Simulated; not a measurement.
# AlSnSiH3F2 at 3 levels of theory: results, times and hardware

AlSnSiH3F2 has 8 atoms, and is taken here as neutral and with spin multiplicity 1. A run at the CCSD(T)/def2-SVP level (105 basis functions) finished in 7.8 s, on 2 threads of an Intel Xeon 6975P-C (Granite Rapids). Every run below took under ten seconds.

Neighbour distances include: Sn–Si 2.72 Å, Al–Sn 2.83 Å, Sn–F 2.36 Å, Al–Si 2.38 Å. Single points, computed with an electronic-structure code. Settings: core potential. Hardware for each run: 2 threads of an Intel Xeon 6975P-C (Granite Rapids).

| Method | Basis | Energy (hartree) | Correlation energy (hartree) | HOMO–LUMO gap (eV) | Dipole (D) | Wall time | Notes |
| --- | --- | --- | --- | --- | --- | --- | --- |
| PBE0 | def2-TZVPD (249 functions) | −947.55233 | – | 3.63 | 3.30 | 8.4 s | also forces |
| MP2 | def2-TZVPP (238 functions) | −946.09221 | −1.01660 | – | – | 6.0 s | 16 frozen orbitals |
| CCSD(T) | def2-SVP (105 functions) | −945.31381 | −0.68632 | – | – | 7.8 s | 16 frozen orbitals |

No ratio to PBE0/def2-TZVPD is drawn for MP2/def2-TZVPP or CCSD(T)/def2-SVP, since the runs differ in settings.

The CCSD(T)/def2-SVP run was launched with `dft run input.yaml --threads 2 --pin off --max-ram 4350MiB --events-out events.jsonl --progress --plain --runs-dir runs`.

Each time is the wall time of a single run on a host shared with other jobs, which makes it rough. The program was a development build of December 2026, and later builds may differ in speed. Unless noted, its times include a search for a lower state from other starts. Results belong to these settings; their convergence is not shown here.
